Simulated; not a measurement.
The cost of calculations on NaZr7O16

The system is a supercell of composition NaZr7O16 with a charge of −1 per cell. A run at the HSE06 level (24 atoms, 1×1×1 shifted k mesh) took 59 s, on 8 threads of an Arm Neoverse V2, building on an earlier run. Every run below took under five minutes.

Cell: 24 atoms, edges of 7.358 Å, angles of 121°, 121° and 88.2°, 11.55 Å³ per atom. Single points with forces, computed with an electronic-structure code. Settings: a 1×1×1 shifted k mesh; spin-polarised; total moment held. Hardware for each run: 8 threads of an Arm Neoverse V2.

Method  Basis                         Gap (eV)  Largest force (eV/Å)  Net moment (μB)  Wall time  Notes
PBE     PAW (an earlier set), 550 eV  0.09      0.010                 2.00             6.7 s
r²SCAN  PAW (an earlier set), 500 eV  0.13      0.375                 2.00             12 s
HSE06   PAW (an earlier set), 420 eV  0.70      1.798                 2.00             59 s       started from an earlier run; also populations, field gradients and analysis of states

No ratio to PBE is drawn for r²SCAN or HSE06, since the runs differ in settings. At one k point in this cell, the results of HSE06 may be off.

The HSE06 run was launched with:
    dft run input.yaml --threads 8 --pin off --max-ram 18841MiB --backend cpu --events-out ev --progress --plain --runs-dir out

Times are wall-clock times, each measured once on a shared host, where other jobs can slow it. The times of the program are those of a development build of December 2026. With spin, its times can include a search for a lower state. Gaps lie between the cell's highest filled and lowest empty level on the k mesh. The 1×1×1 mesh is coarse, and a denser one would cost more. Results belong to these settings; their convergence is not shown here.
